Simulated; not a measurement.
# AlSi2H3: results and run times by method

AlSi2H3 has 6 atoms, and is taken here as neutral and with spin multiplicity 1. A run at the r²SCAN-D4/def2-SVP level (69 basis functions) took 2.4 s, on 1 thread of an Arm Neoverse V1.

Neighbour distances: Si–Si 2.24 Å, Al–Si 2.57 Å, Al–H 1.57 to 1.64 Å. Single points, run with an electronic-structure code. Hardware for each run: 1 thread of an Arm Neoverse V1.

| Method | Basis | Energy (hartree) | Wall time | Notes |
| --- | --- | --- | --- | --- |
| r²SCAN-D4 | def2-SVP (69 functions) | −822.72041 | 2.4 s | no search from other starts |
| HF | STO-3G (30 functions) | −811.73541 | 0.14 s |  |

No ratio is drawn from the two times, since the runs differ in settings.

The r²SCAN-D4/def2-SVP run was launched with `dft run input.yaml --threads 1 --pin off --max-ram 2610MiB --events-out events.jsonl --progress --plain --runs-dir runs`.

Times are wall-clock times, each measured once on a host shared with other jobs, which makes it rough. The times of the program are those of a development build of December 2026. Unless noted, its times include a search for a lower state from other starts. The results hold for the settings shown, and need not be converged.
